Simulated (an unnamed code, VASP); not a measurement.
# What HSE06 cost for Rb13K3Cl16

The system is a periodic cell of composition Rb13K3Cl16. A run at the HSE06 level (64 atoms, 1×1×1 k mesh) took 30 s in the unnamed code, on one NVIDIA GB300 GPU and 8 threads of an Arm Neoverse V2.

Cell: 64 atoms, space group P1, edges of 12.981 Å, angles of 90°, 34.18 Å³ per atom. Single points with forces, populations and analysis of states, computed with the unnamed code. Settings: a 1×1×1 k mesh; no spin polarisation. Each one ran with one NVIDIA GB300 GPU and 8 threads of an Arm Neoverse V2.

| Method | Basis | Gap (eV) | Largest force (eV/Å) | Wall time |
| --- | --- | --- | --- | --- |
| r²SCAN | PAW, 500 eV | 5.68 | 0.031 | 6.5 s |
| HSE06 | PAW, 420 eV | 6.38 | 0.023 | 30 s |

No cost ratio is given, since the runs differ in settings.

The cell is the same as above. Single points with forces and stress, run with VASP 6.6.1. Settings: no spin polarisation.

| Method | Basis | k mesh | Gap (eV) | Pressure (GPa) | Largest force (eV/Å) | Hardware | Notes |
| --- | --- | --- | --- | --- | --- | --- | --- |
| PBEsol | PAW (Cl, K_sv, Rb_sv), 500 eV | 1×1×1 shifted | 5.35 | 0.0 | 0.013 | 4 MPI ranks, AMD EPYC 7R43 (Zen 3) | symmetry off |
| r²SCAN | PAW (Cl, K_sv, Rb_sv), 550 eV | 1×1×1 | 5.68 | 0.7 | 0.033 | 4 MPI ranks, Intel Xeon Platinum 8259CL (Cascade Lake) | also fields on a grid |

The HSE06 run was launched with `dft run in.yaml --threads 8 --pin off --max-ram 118750MiB --runs-dir r --events-out ev --progress --plain --backend cuda --devices 0,`.

Each time is the wall time of a single run on a shared host, where other jobs can slow it. Other jobs may have used the GPU too. The unnamed code was a development build of December 2026, and later builds may differ in speed. Gaps are read on the k mesh, which can miss the band edges. Results belong to these settings; their convergence is not shown here.
